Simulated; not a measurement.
# C4H8GeOSi: results and run times by method

C4H8GeOSi (SMILES [SiH3]c1occ[c]1[GeH3]) has 15 atoms, and is taken here as neutral and with spin multiplicity 1. A run at the CCSD(T)/def2-SVP level (160 basis functions) needed 26 s, on 2 threads of an Intel Xeon 6975P-C (Granite Rapids). Every run below took under a minute.

Neighbour distances include: Ge–C 1.95 Å, Si–C 1.87 Å, C–O 1.36 to 1.38 Å, C–C 1.37 to 1.44 Å. Single points, computed with an electronic-structure code. Each run used 2 threads of an Intel Xeon 6975P-C (Granite Rapids).
- MP2 (def2-TZVPP, 357 functions; 19 frozen orbitals): 15 s; energy −2596.60073 hartree, correlation energy −1.25618 hartree
- CCSD(T) (def2-SVP, 160 functions; 19 frozen orbitals): 26 s; energy −2595.85292 hartree, correlation energy −1.13407 hartree

No ratio is drawn from the two times, since the runs differ in settings.

Another geometry was used too. Neighbour distances include: Ge–C 1.93 Å, Si–C 1.87 Å, C–O 1.34 to 1.35 Å, C–C 1.36 to 1.42 Å. Single point, computed with an electronic-structure code. Settings: def2-SVP (160 functions); no search from other starts. r²SCAN-D4 took 2.0 s on 2 threads of an Intel Xeon 6975P-C (Granite Rapids). Result: energy −2598.23314 hartree, HOMO–LUMO gap 4.80 eV.

The CCSD(T)/def2-SVP run was launched with `dft run input.yaml --threads 2 --pin off --max-ram 5220MiB --events-out events.jsonl --progress --plain --runs-dir runs`.

Times are wall-clock times, each measured once on a shared host, where other jobs can slow it. The program was a development build of December 2026, and later builds may differ in speed. Unless noted, its times include a search for a lower state from other starts. The results hold for the settings shown, and need not be converged.
